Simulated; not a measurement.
# Timings for C6H11ClO2: LDA, CCSD(T) and more

C6H11ClO2 (SMILES CCCOC(=O)CCCl) has 20 atoms, and is taken here as neutral and with spin multiplicity 1. A run at the CCSD(T)/def2-TZVPP level (444 basis functions) needed 56 s, on one NVIDIA H100 GPU and 4 threads of an AMD EPYC 7R13 (Zen 3). Every run below took under a minute.

Neighbour distances: C–Cl 1.78 Å, C–O 1.20 to 1.43 Å, C–C 1.50 to 1.52 Å, C–H 1.09 Å. Single points, computed with an electronic-structure code. Each run used one NVIDIA H100 GPU and 4 threads of an AMD EPYC 7R13 (Zen 3).

| Method | Basis | Energy (hartree) | Correlation energy (hartree) | HOMO–LUMO gap (eV) | Dipole (D) | Wall time | Notes |
| --- | --- | --- | --- | --- | --- | --- | --- |
| LDA | def2-TZVPP (444 functions) | −841.34261 | – | 5.45 | – | 13 s |  |
| revPBE-D4 | def2-TZVPP (444 functions) | −845.94430 | – | 5.52 | – | 12 s |  |
| B97M-V | def2-TZVPP (444 functions) | −845.94256 | – | 6.36 | – | 15 s |  |
| r²SCAN-D4 | def2-TZVPP (444 functions) | −845.85620 | – | 6.10 | 2.95 | 11 s | also forces |
| HSE06-D4 | def2-TZVPP (444 functions) | −845.48559 | – | 7.48 | – | 11 s |  |
| PBE0-D4 | def2-TZVPP (444 functions) | −845.51526 | – | 8.28 | – | 11 s |  |
| r²SCANh-D4 | def2-TZVPP (444 functions) | −845.83640 | – | 7.14 | – | 9.0 s |  |
| PBE-QIDH | def2-TZVPP (444 functions) | −845.36487 | – | – | – | 11 s | 13 frozen orbitals |
| MP2 | def2-QZVPP (856 functions) | −844.84718 | −1.78739 | – | – | 22 s | 13 frozen orbitals |
| RPA@PBE | def2-TZVPP (444 functions) | −845.62171 | −2.69174 | – | – | 8.5 s | 13 frozen orbitals |
| CCSD(T) | def2-TZVPP (444 functions) | −844.83680 | −1.80725 | – | – | 56 s | 13 frozen orbitals |

No ratio to LDA/def2-TZVPP is drawn for the higher levels, because of different settings or a GPU on a shared host.

The CCSD(T)/def2-TZVPP run was launched with `dft run in.yaml --threads 4 --pin off --events-out ev --progress --plain --max-ram 66560MiB --backend cuda --devices 0, --max-vram 37GiB`.

Each time is the wall time of a single run on a shared host, where other jobs can slow it. Other jobs may have used the GPU too. The program was a development build of December 2026, and later builds may differ in speed. Unless noted, its times include a search for a lower state from other starts. Results belong to these settings; their convergence is not shown here.
